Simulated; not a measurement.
# How long does CCSD(T) take for GaHSCl?

GaHSCl (SMILES [SH][Ga][Cl]) has 4 atoms, and is taken here as neutral and with spin multiplicity 2. A run at the CCSD(T)/cc-pVDZ level (68 basis functions) took 22 s, on 1 thread of an Arm Neoverse V1.

Neighbour distances: Ga–Cl 2.17 Å, Ga–S 2.23 Å, S–H 1.35 Å. Single points, computed with an electronic-structure code. Settings: cc-pVDZ (68 functions); unrestricted. Hardware for each run: 1 thread of an Arm Neoverse V1.

| Method | Energy (hartree) | Correlation energy (hartree) | Wall time | Notes |
| --- | --- | --- | --- | --- |
| BLYP | −2783.94397 | – | 11 s |  |
| PBE | −2783.23045 | – | 11 s |  |
| r²SCAN | −2783.81575 | – | 28 s |  |
| HF | −2780.91473 | – | 4.2 s |  |
| B3LYP | −2783.96364 | – | 16 s |  |
| r²SCAN0 | −2783.78420 | – | 39 s |  |
| ωB97M-V | −2783.73566 | – | 2.1 min |  |
| B2PLYP | −2783.18717 | – | 15 s | 19 frozen orbitals |
| MP2 | −2781.24054 | −0.32581 | 4.5 s | 19 frozen orbitals |
| RPA@PBE | −2781.43640 | −0.56304 | 14 s | 19 frozen orbitals |
| CCSD(T) | −2781.28402 | −0.36928 | 22 s | 19 frozen orbitals |

No ratio to PBE is drawn for the higher levels, because of different settings or searches for a lower state. MP2 gives 88 % of the correlation energy of CCSD(T).

The CCSD(T) run was launched with `dft run molecule.yaml --threads 1 --pin off --max-ram 2610MiB --events-out events.jsonl --progress --plain --runs-dir runs`.

Times are wall-clock times, each measured once on a host shared with other jobs, which makes it rough. The program was a development build of December 2026, and later builds may differ in speed. Unless noted, its times include a search for a lower state from other starts. The results hold for the settings shown, and need not be converged.
